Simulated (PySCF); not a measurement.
C7H5N: results and run times by method

C7H5N (SMILES CC#CC#CCC#N) has 13 atoms, and is taken here as neutral and with spin multiplicity 1. An NMR calculation at the PBE0/pcSseg-1 level (161 basis functions) took 8.6 s in PySCF, on 1 thread of an AMD EPYC 9B45 (Zen 5).

Neighbour distances: C–N 1.14 Å, C–C 1.21 to 1.45 Å, C–H 1.09 to 1.10 Å. NMR calculations, computed with PySCF 2.14.0 (with in-house routines). Settings: density fitting. Hardware for each run: 1 thread of an AMD EPYC 9B45 (Zen 5).

Method  Basis                         Mean C shielding (ppm)  Mean H shielding (ppm)  HOMO–LUMO gap (eV)  Wall time  Notes
B97-2   aug-pcSseg-1 (253 functions)  125.4                   29.16                   6.22                35 s       also field gradients
PBE0    pcSseg-1 (161 functions)      125.0                   29.08                   6.55                8.6 s

No cost ratio is given, since the runs differ in settings.

Times are wall-clock times, each measured once on a host shared with other jobs, which makes it rough. The results hold for the settings shown, and need not be converged.
